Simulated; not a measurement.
# Timings for MnCo2Sb: PBE and r²SCAN

The system is a crystal of composition MnCo2Sb. A relaxation of cell and atoms at the r²SCAN level (4 atoms, 14×14×14 k mesh) needed 7.7 min, on 1 thread of an Arm Neoverse V1. Every run below took under ten minutes.

Starting cell: 4 atoms, space group Fm-3m, edges of 4.257 Å, angles of 60°, 13.64 Å³ per atom. Relaxations of cell and atoms, computed with an electronic-structure code. Further output: populations. Settings: a 14×14×14 k mesh; spin-polarised. Each one ran with 1 thread of an Arm Neoverse V1.
- PBE (plane waves to 420 eV with PAW): 1.8 min; relaxed volume 13.63 Å³/atom, no gap, net moment 6.00 μB
- r²SCAN (plane waves to 500 eV with PAW): 7.7 min; relaxed volume 13.33 Å³/atom, no gap, net moment 6.00 μB

No ratio is drawn from the two times, since the runs differ in settings.

The r²SCAN run was launched with `dft run input.yaml --threads 1 --pin off --max-ram 2560MiB --backend cpu --events-out ev --progress --plain --runs-dir out`.

Times are wall-clock times, each measured once on a shared host, where other jobs can slow it. The times of the program are those of a development build of December 2026. With spin, its times can include a search for a lower state. Some runs may not have reached the lowest state. The results hold for the settings shown, and need not be converged.
